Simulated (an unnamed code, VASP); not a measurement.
# The cost of calculations on LuTlO3

The system is a crystal of composition LuTlO3. A relaxation of cell and atoms at the r²SCAN+rVV10 level (10 atoms, 6×6×6 k mesh) took 40 s in the unnamed code, on 4 threads of an Intel Xeon Platinum 8488C (Sapphire Rapids).

Starting cell: 10 atoms, space group I4/mcm, edges of 5.818 Å, angles of 118.5°, 118.5° and 92.6°, 14.23 Å³ per atom. Relaxation of cell and atoms, computed with the unnamed code. Settings: plane waves to 500 eV with PAW; a 6×6×6 k mesh; no spin polarisation. r²SCAN+rVV10 took 40 s on 4 threads of an Intel Xeon Platinum 8488C (Sapphire Rapids). Result: relaxed volume 14.15 Å³/atom, gap 0.07 eV.

The cell is the same as at the start above. Single point with forces and stress, computed with VASP 6.6.1. Settings: plane waves to 600 eV with PAW (Lu, O, Tl_d); a 6×6×6 k mesh; no spin polarisation; PBEsol, with 1 MPI rank on an AMD EPYC (Zen 3). Result: gap 0.18 eV, pressure 0.3 GPa, largest force 0.024 eV/Å.

The r²SCAN+rVV10 run was launched with `dft run input.yaml --threads 4 --pin off --max-ram 4608MiB --backend cpu --events-out ev --progress --plain --runs-dir out`.

Each time is the wall time of a single run on a host shared with other jobs, which makes it rough. The times of the unnamed code are those of a development build of December 2026. Gaps are read on the k mesh, which can miss the band edges. The results hold for the settings shown, and need not be converged.
